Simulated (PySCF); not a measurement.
The cost of calculations on CH8N4Si3

CH8N4Si3 (SMILES N#C[SiH]1N[SiH2]N[SiH2]N1) has 16 atoms, and is taken here as neutral and with spin multiplicity 1. A TDDFT calculation at the PBE0/def2-SVPD level (236 basis functions) finished in 44 s in PySCF, on 1 thread of an Arm Neoverse V2. Every run below took under a minute.

Neighbour distances include: Si–N 1.72 to 1.73 Å, Si–C 1.87 Å, C–N 1.15 Å, Si–H 1.47 Å. TDDFT calculations with polarisability, run with PySCF 2.14.0 (with in-house routines). Settings: density fitting. Hardware for each run: 1 thread of an Arm Neoverse V2.

Method  Basis                      Lowest singlet excitation (eV)  HOMO–LUMO gap (eV)  Wall time  Notes
B3LYP   pcseg-1 (164 functions)    5.86                            6.72                24 s       3 singlets
PBE0    def2-SVPD (236 functions)  5.97                            7.05                44 s       6 singlets and 2 triplets

No ratio is drawn from the two times, since the runs differ in settings.

Each time is the wall time of a single run on a shared host, where other jobs can slow it. The results hold for the settings shown, and need not be converged.
